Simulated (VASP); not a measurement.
# What PBE and HSE06 cost for RbAmI3

The system is a crystal of composition RbAmI3. A run at the HSE06 level (5 atoms, 4×4×4 k mesh) finished in 69 min in VASP, with 4 MPI ranks on an Intel Xeon Platinum 8375C (Ice Lake).

Cell: 5 atoms, space group Pm-3m, edges of 6.522 Å, angles of 90°, 55.49 Å³ per atom. Single points, computed with VASP 6.6.1. Settings: a 4×4×4 k mesh.
- PBE+U (plane waves to 500 eV with PAW (Am, I, Rb_sv); U = 4 eV on Am; no spin polarisation): 4.0 min with 1 MPI rank on an Intel Xeon 6975P-C (Granite Rapids); no gap, pressure −2.0 GPa
- HSE06 (plane waves to 400 eV with PAW (Am, I, Rb_sv); spin-polarised; also populations): 69 min with 4 MPI ranks on an Intel Xeon Platinum 8375C (Ice Lake); gap 1.78 eV, pressure −0.9 GPa, net moment 7.00 μB

No cost ratio is given, since the runs differ in hardware and settings. The time of HSE06 includes a first step with PBE, which took 3.5 min.

Each step of the HSE06 run was launched with `mpirun -np 4 vasp_std > vasp.out`.

Each time is the wall time of a single run on a shared host, where other jobs can slow it. Gaps are read on the k mesh, which can miss the band edges. Some runs may not have reached the lowest state. Results belong to these settings; their convergence is not shown here.
